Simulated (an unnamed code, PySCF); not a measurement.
Timings for WCl5F: PBE, CCSD(T) and more

WCl5F (SMILES [F][W]([Cl])([Cl])([Cl])([Cl])[Cl]) has 7 atoms, and is taken here as neutral and with spin multiplicity 1. A run at the CCSD(T)/def2-SVP level (136 basis functions) took 37 s in the unnamed code, on 4 threads of an Arm Neoverse V2.

Neighbour distances: W–Cl 2.27 to 2.28 Å, W–F 1.85 Å. Single points, computed with the unnamed code. Each one ran with 4 threads of an Arm Neoverse V2.

Method     Basis                         Energy (hartree)  Correlation energy (hartree)  HOMO–LUMO gap (eV)  Dipole (D)  Wall time  Notes
LDA        def2-TZVPP (297 functions)    −2460.19922       –                             2.12                –           3.2 s      core potential
revPBE-D4  def2-TZVPP (297 functions)    −2467.97547       –                             2.18                –           6.0 s      core potential
B97M-V     def2-TZVPP (297 functions)    −2467.69756       –                             2.51                –           24 s       core potential
r²SCAN-D4  def2-TZVPP (297 functions)    −2468.18809       –                             2.41                0.66        14 s       core potential; also forces
HF         x2c-TZVPPall (338 functions)  −18544.60875      –                             –                   –           5.5 min    unrestricted
HSE06-D4   def2-TZVPP (297 functions)    −2467.41928       –                             3.18                –           14 s       core potential
LC-ωPBE    def2-TZVPP (297 functions)    −2467.61528       –                             8.44                –           7.5 s      core potential
PBE0-D4    def2-TZVPP (297 functions)    −2467.46156       –                             3.94                –           13 s       core potential
PBE-QIDH   def2-TZVPP (297 functions)    −2466.91920       –                             –                   –           23 s       26 frozen orbitals; core potential
MP2        def2-TZVPP (297 functions)    −2465.35447       −1.74000                      –                   –           14 s       26 frozen orbitals; core potential
RPA@PBE    def2-TZVPP (297 functions)    −2466.12087       −2.64088                      –                   –           23 s       26 frozen orbitals; core potential
CCSD(T)    def2-SVP (136 functions)      −2463.96987       −1.31534                      –                   –           37 s       26 frozen orbitals; core potential

On like hardware and at like settings, PBE-QIDH/def2-TZVPP took about 7.1 times as long as LDA/def2-TZVPP, MP2/def2-TZVPP about 4.4 times and RPA@PBE/def2-TZVPP about 7.1 times. No ratio to LDA/def2-TZVPP is drawn for r²SCAN-D4/def2-TZVPP or CCSD(T)/def2-SVP, since the runs differ in settings.

Another geometry was used too. Neighbour distances: W–Cl 2.27 to 2.28 Å, W–F 1.86 Å. Single points, computed with PySCF 2.14.0. Settings: density fitting; core potential. Each one ran with 2 threads of an Intel Xeon 6975P-C (Granite Rapids).

Method     Basis                       Energy (hartree)  Correlation energy (hartree)  HOMO–LUMO gap (eV)  Dipole (D)  Notes
PBE-D4     def2-TZVPP (297 functions)  −2467.36491       –                             2.16                0.62
r²SCAN-D4  def2-TZVPP (297 functions)  −2468.18839       –                             2.41                0.65
B3LYP-D4   def2-TZVPP (297 functions)  −2468.42323       –                             3.53                0.76
PBE-QIDH   def2-TZVPP (297 functions)  −2466.91907       –                             –                   –           26 frozen orbitals
MP2        def2-TZVPP (297 functions)  −2465.35418       −1.73992                      –                   –           26 frozen orbitals
CCSD(T)    def2-SVP (136 functions)    −2463.97125       −1.31698                      –                   –           26 frozen orbitals

The CCSD(T)/def2-SVP (unnamed code) run was launched with:
    dft run in.yaml --threads 4 --pin off --events-out ev --progress --plain --max-ram 11315MiB

Times are wall-clock times, each measured once on a host shared with other jobs, which makes it rough. The unnamed code was a development build of December 2026, and later builds may differ in speed. Unless noted, its times include a search for a lower state from other starts. The results hold for the settings shown, and need not be converged.
